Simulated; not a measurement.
C2Sc2: results and run times by method

C2Sc2 has 4 atoms, and is taken here as neutral and with spin multiplicity 1. A run at the CCSD(T)/def2-TZVPP level (190 basis functions) needed 76 s, on 4 threads of an Arm Neoverse V2, building on an earlier run.

Neighbour distances: Sc–Sc 2.55 Å, Sc–C 1.95 to 2.00 Å. Single points, computed with an electronic-structure code. Settings: no search from other starts; started from an earlier run. Each one ran with 4 threads of an Arm Neoverse V2.

Method     Basis                       Energy (hartree)  Correlation energy (hartree)  HOMO–LUMO gap (eV)  Wall time  Notes
PBE-D4     def2-TZVP (152 functions)   −1596.86276       –                             0.49                1.8 s      also forces
B97M-V     def2-TZVP (152 functions)   −1596.98259       –                             0.73                6.0 s
r²SCAN-D4  def2-TZVP (152 functions)   −1597.26145       –                             0.63                3.3 s
PBE0-D4    def2-TZVP (152 functions)   −1596.87708       –                             2.20                2.2 s
ωB97M-V    def2-TZVP (152 functions)   −1597.21221       –                             6.19                24 s
CCSD(T)    def2-TZVPP (190 functions)  −1595.96082       −1.07360                      –                   76 s       12 frozen orbitals

No ratio to PBE-D4/def2-TZVP is drawn for the higher levels, since the runs differ in settings. The T1 diagnostic reaches 0.050, so coupled cluster is less dependable here than usual.

The CCSD(T)/def2-TZVPP run was launched with:
    dft run in.yaml --threads 4 --pin off --events-out ev --progress --plain --max-ram 3916MiB

Times are wall-clock times, each measured once on a host shared with other jobs, which makes it rough. The times of the program are those of a development build of December 2026. The results hold for the settings shown, and need not be converged.
